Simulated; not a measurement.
# The cost of calculations on Mn3GeC

The system is a crystal of composition Mn3GeC. A relaxation of cell and atoms at the r²SCAN level (5 atoms, 4×4×4 k mesh) took 86 s, on 1 thread of an Arm Neoverse V1. Every run below took under five minutes.

Starting cell: 5 atoms, space group Pm-3m, edges of 3.793 Å, angles of 90°, 10.92 Å³ per atom. Relaxations of cell and atoms, computed with an electronic-structure code. Further output: populations. Settings: spin-polarised.

| Method | Basis | k mesh | Relaxed volume (Å³/atom) | Gap (eV) | Net moment (μB) | Wall time | Hardware | Notes |
| --- | --- | --- | --- | --- | --- | --- | --- | --- |
| PBE | PAW, 420 eV | 10×10×10 | 10.86 | none | 2.83 | 62 s | 1 thread, Intel Xeon Platinum 8488C (Sapphire Rapids) | also fields on a grid |
| r²SCAN | PAW, 500 eV | 4×4×4 | 13.11 | none | 10.56 | 86 s | 1 thread, Arm Neoverse V1 |  |

No ratio is drawn from the two times, since the runs differ in hardware and settings.

The r²SCAN run was launched with `dft run input.yaml --threads 1 --pin off --max-ram 2560MiB --backend cpu --events-out ev --progress --plain --runs-dir out`.

Times are wall-clock times, each measured once on a shared host, where other jobs can slow it. The program was a development build of December 2026, and later builds may differ in speed. With spin, its times can include a search for a lower state. Some runs may not have reached the lowest state. The results hold for the settings shown, and need not be converged.
